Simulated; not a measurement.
# The cost of calculations on CH2BrClO2Si

CH2BrClO2Si (SMILES O=C(O)[SiH](Cl)Br) has 8 atoms, and is taken here as neutral and with spin multiplicity 1. A geometry optimisation at the CAM-B3LYP-D4/def2-SVP level (120 basis functions) needed 2.9 min, on 1 thread of an Arm Neoverse V2.

Neighbour distances at the start include: Si–Br 2.23 Å, Si–Cl 2.07 Å, Si–C 1.93 Å, C–O 1.22 to 1.35 Å. Geometry optimisation, run with an electronic-structure code. Settings: def2-SVP (120 functions). CAM-B3LYP-D4 took 2.9 min on 1 thread of an Arm Neoverse V2. Result: energy −3513.10109 hartree, dipole 0.90 D.

Neighbour distances at the start include: Si–Br 2.24 Å, Si–Cl 2.06 Å, Si–C 1.83 Å, C–O 1.26 to 1.33 Å. Geometry optimisation, computed with an electronic-structure code. Settings: def2-SVP (120 functions). BLYP took 58 s on 2 threads of an Arm Neoverse V1. Result: energy −3513.00165 hartree, dipole 1.04 D.

The CAM-B3LYP-D4 run was launched with `dft run input.yaml --threads 1 --pin off --max-ram 2560MiB --backend cpu --events-out ev --progress --plain --runs-dir out`.

Each time is the wall time of a single run on a shared host, where other jobs can slow it. The times of the program are those of a development build of December 2026. Unless noted, its times include a search for a lower state from other starts. The results hold for the settings shown, and need not be converged.
